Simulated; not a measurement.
# The cost of calculations on ZrS4

ZrS4 has 5 atoms, and is taken here with a charge of +1 and with spin multiplicity 2. A run at the PBE0-D4/def2-TZVP level (188 basis functions) took 6.0 s, on 4 threads of an Arm Neoverse V2. Every run below took under ten seconds.

Neighbour distances: Zr–S 2.42 Å, S–S 2.16 Å. Single points, run with an electronic-structure code. Settings: def2-TZVP (188 functions); unrestricted; no search from other starts; core potential. Hardware for each run: 4 threads of an Arm Neoverse V2.
- PBE-D4 (started from an earlier run): 3.4 s; energy −1639.09122 hartree
- r²SCAN-D4 (started from an earlier run): 8.5 s; energy −1639.65221 hartree
- PBE0-D4: 6.0 s; energy −1639.16717 hartree

No ratio to PBE-D4 is drawn for r²SCAN-D4 or PBE0-D4, because of different settings or a start from an earlier run.

The PBE0-D4 run was launched with `dft run in.yaml --threads 4 --pin off --events-out ev --progress --plain --max-ram 4787MiB`.

Each time is the wall time of a single run on a host shared with other jobs, which makes it rough. The program was a development build of December 2026, and later builds may differ in speed. Results belong to these settings; their convergence is not shown here.
